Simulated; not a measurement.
# The cost of calculations on Mg6O6

Mg6O6 has 12 atoms, and is taken here with a charge of +1 and with spin multiplicity 2. A run at the MP2/def2-SVP level (192 basis functions) took 4.5 s, on 4 threads of an AMD EPYC 9R45 (Zen 5), building on an earlier run. Every run below took under a minute.

Neighbour distances: Mg–Mg 2.64 to 2.78 Å, Mg–O 1.86 to 2.24 Å, O–O 1.59 Å. Single points, run with an electronic-structure code. Settings: unrestricted; no search from other starts. Hardware for each run: 4 threads of an AMD EPYC 9R45 (Zen 5).

| Method | Basis | Energy (hartree) | Correlation energy (hartree) | Wall time | Notes |
| --- | --- | --- | --- | --- | --- |
| LDA | def2-TZVP (378 functions) | −1643.39121 | – | 9.5 s | started from an earlier run |
| PBE-D4 | def2-TZVP (378 functions) | −1651.02516 | – | 15 s | started from an earlier run; also forces |
| r²SCAN-D4 | def2-TZVP (378 functions) | −1651.86711 | – | 15 s | started from an earlier run |
| HF | 6-31G (132 functions) | −1646.85351 | – | 1.9 s |  |
| B3LYP-D4 | 6-31G (132 functions) | −1651.94765 | – | 5.5 s |  |
| PBE0-D4 | def2-TZVP (378 functions) | −1651.09645 | – | 13 s | started from an earlier run |
| MP2 | def2-SVP (192 functions) | −1647.55420 | −1.30523 | 4.5 s | 12 frozen orbitals; started from an earlier run |

With matching settings and hardware, B3LYP-D4/6-31G took about 3.0 times as long as HF/6-31G. No ratio to HF/6-31G is drawn for PBE0-D4/def2-TZVP or MP2/def2-SVP, since the runs differ in settings. ⟨S²⟩ of the unrestricted determinant reaches 1.09, against 0.75 for a pure spin state.

The MP2/def2-SVP run was launched with `dft run in.yaml --threads 4 --pin off --events-out ev --progress --plain --max-ram 6963MiB`.

Times are wall-clock times, each measured once on a host shared with other jobs, which makes it rough. The program was a development build of December 2026, and later builds may differ in speed. The results hold for the settings shown, and need not be converged.
